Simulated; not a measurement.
RbHgCl3: results and run times by method

The system is a crystal of composition RbHgCl3. A run at the HSE06 level (5 atoms, 2×2×2 k mesh) took 8.3 s, on 4 threads of an Arm Neoverse V1. Every run below took under ten seconds.

Cell: 5 atoms, space group Pm-3m, edges of 5.284 Å, angles of 90°, 29.51 Å³ per atom. Single points with forces and stress, run with an electronic-structure code. Settings: no spin polarisation.

Method  Basis        k mesh  Gap (eV)  Pressure (GPa)  Wall time  Hardware                    Notes
PBE     PAW, 420 eV  6×6×6   none      1.3             2.7 s      2 threads, Arm Neoverse V2  also bands on a path
r²SCAN  PAW, 500 eV  4×4×4   none      0.0             2.3 s      4 threads, Arm Neoverse V1
HSE06   PAW, 420 eV  2×2×2   0.50      0.5             8.3 s      4 threads, Arm Neoverse V1  also fields on a grid

No ratio to PBE is drawn for r²SCAN or HSE06, since the runs differ in hardware and settings.

The HSE06 run was launched with:
    dft run input.yaml --threads 4 --pin off --max-ram 4608MiB --backend cpu --events-out ev --progress --plain --runs-dir out

Times are wall-clock times, each measured once on a host shared with other jobs, which makes it rough. The times of the program are those of a development build of December 2026. Gaps are read on the k mesh, which can miss the band edges. The results hold for the settings shown, and need not be converged.
